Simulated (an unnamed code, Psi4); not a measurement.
# Timings for SiHBr: PBE, CCSD(T) and more

SiHBr (SMILES [SiH]Br) has 3 atoms, and is taken here as neutral and with spin multiplicity 3, which need not be its ground state. A run at the CCSD(T)/def2-TZVPP level (104 basis functions) needed 22 s in the unnamed code, on one NVIDIA H100 GPU and 2 threads of an AMD EPYC 7R13 (Zen 3). Every run below took under five minutes.

Neighbour distances: Si–Br 2.24 Å, Si–H 1.53 Å. Single points, computed with the unnamed code. Settings: unrestricted. Each run used 1 thread of an Arm Neoverse V1.

| Method | Basis | Energy (hartree) | Correlation energy (hartree) | Wall time | Notes |
| --- | --- | --- | --- | --- | --- |
| SVWN5 | def2-TZVP (91 functions) | −2859.47866 | – | 4.8 s |  |
| revPBE | def2-TZVP (91 functions) | −2863.91207 | – | 8.4 s |  |
| r²SCAN | def2-TZVP (91 functions) | −2864.14978 | – | 21 s |  |
| HF | def2-TZVP (91 functions) | −2861.89490 | – | 4.2 s |  |
| B3LYP | def2-TZVP (91 functions) | −2864.23472 | – | 15 s |  |
| PBE0 | def2-TZVP (91 functions) | −2863.76894 | – | 15 s |  |
| ωB97M-V | def2-TZVP (91 functions) | −2864.01338 | – | 96 s |  |
| B2PLYP | def2-TZVP (91 functions) | −2863.67827 | – | 16 s | 14 frozen orbitals |
| MP2 | def2-TZVP (91 functions) | −2862.24503 | −0.35013 | 4.2 s | 14 frozen orbitals |
| RPA@PBE | def2-TZVP (91 functions) | −2862.44342 | −0.58493 | 12 s | 14 frozen orbitals |
| CCSD(T) | def2-TZVP (91 functions) | −2862.28021 | −0.38531 | 30 s | 14 frozen orbitals |
| CCSDT | STO-3G (28 functions) | −2830.81676 | −0.03967 | 0.95 s | 14 frozen orbitals |
| CCSDT(Q) | STO-3G (28 functions) | −2830.81675 | −0.03966 | 1.5 s | 14 frozen orbitals |
| full CI | STO-3G (28 functions) | −2830.81673 | – | 0.62 s | 14 frozen orbitals |

No ratio to SVWN5/def2-TZVP is drawn for the higher levels, because of different settings or searches for a lower state. MP2/def2-TZVP gives 91 % of the correlation energy of CCSD(T)/def2-TZVP.

The geometry is the same as above. Single points, computed with Psi4 1.11. Settings: unrestricted.

| Method | Basis | Energy (hartree) | Correlation energy (hartree) | Dipole (D) | Hardware | Notes |
| --- | --- | --- | --- | --- | --- | --- |
| HF | def2-TZVP (91 functions) | −2861.89490 | – | 1.87 | 1 thread, Intel Xeon Platinum 8488C (Sapphire Rapids) |  |
| B3LYP | 6-31G* (56 functions) | −2863.90637 | – | 1.37 | 1 thread, Intel Xeon Platinum 8259CL (Cascade Lake) | Cartesian functions |
| DSD-PBEP86 | def2-TZVP (91 functions) | −2863.05480 | – | – | 1 thread, Intel Xeon Platinum 8259CL (Cascade Lake) | 14 frozen orbitals; density fitting for correlation |
| MP2 | def2-TZVP (91 functions) | −2862.24503 | −0.35013 | – | 1 thread, Intel Xeon Platinum 8488C (Sapphire Rapids) | 14 frozen orbitals |
| MP3 | def2-TZVP (91 functions) | −2862.26029 | −0.36539 | – | 1 thread, Intel Xeon 6975P-C (Granite Rapids) | 14 frozen orbitals |
| CCSD | def2-TZVP (91 functions) | −2862.26633 | −0.37143 | – | 1 thread, Intel Xeon Platinum 8488C (Sapphire Rapids) | 14 frozen orbitals |

MP2/def2-TZVP gives 94 % of the correlation energy of CCSD/def2-TZVP.

Another geometry was used too. Neighbour distances: Si–Br 2.25 Å, Si–H 1.53 Å. Single points, computed with the unnamed code.

| Method | Basis | Energy (hartree) | Correlation energy (hartree) | Wall time | Hardware | Notes |
| --- | --- | --- | --- | --- | --- | --- |
| PBE | cc-pVDZ (50 functions) | −2863.61576 | – | 1.3 s | 1 thread, Arm Neoverse V2 | unrestricted |
| CCSD(T) | def2-TZVPP (104 functions) | −2862.17723 | −0.28460 | 22 s | 1 × NVIDIA H100 + 2 threads, AMD EPYC 7R13 (Zen 3) | 19 frozen orbitals; restricted open-shell |

No cost ratio is given, since the runs differ in hardware and settings.

The CCSD(T)/def2-TZVPP run was launched with `dft run in.yaml --threads 2 --pin off --events-out ev --progress --plain --max-ram 24576MiB --backend cuda --devices 0, --max-vram 18GiB`.

Each time is the wall time of a single run on a shared host, where other jobs can slow it. Other jobs may have used the GPU too. The times of the unnamed code are those of a development build of December 2026. Unless noted, its times include a search for a lower state from other starts. The results hold for the settings shown, and need not be converged.
